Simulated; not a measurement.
What PBE and CCSD(T) cost for CH3BN

CH3BN (SMILES CB=[N]) has 6 atoms, and is taken here as neutral and with spin multiplicity 2. A run at the CCSD(T)/def2-TZVPP level (135 basis functions) finished in 52 s, on 2 threads of an Arm Neoverse N1. Every run below took under a minute.

Neighbour distances: B–N 1.31 Å, B–C 1.52 Å, C–H 1.09 to 1.10 Å. Single points, run with an electronic-structure code. Settings: def2-TZVPP (135 functions); unrestricted. Each run used 2 threads of an Arm Neoverse N1.

Method     Energy (hartree)  Correlation energy (hartree)  Wall time  Notes
PBE-D4     −119.31144        –                             15 s
r²SCAN-D4  −119.40159        –                             33 s
B3LYP-D4   −119.48866        –                             12 s
PBE0-D4    −119.32392        –                             12 s
ωB97M-V    −119.42219        –                             36 s
CCSD(T)    −119.20738        −0.47017                      52 s       3 frozen orbitals

No ratio to PBE-D4 is drawn for the higher levels, because of different settings or searches for a lower state.

The CCSD(T) run was launched with:
    dft run in.yaml --threads 2 --pin off --events-out ev --progress --plain --max-ram 4352MiB

Each time is the wall time of a single run on a shared host, where other jobs can slow it. The program was a development build of December 2026, and later builds may differ in speed. Unless noted, its times include a search for a lower state from other starts. The results hold for the settings shown, and need not be converged.
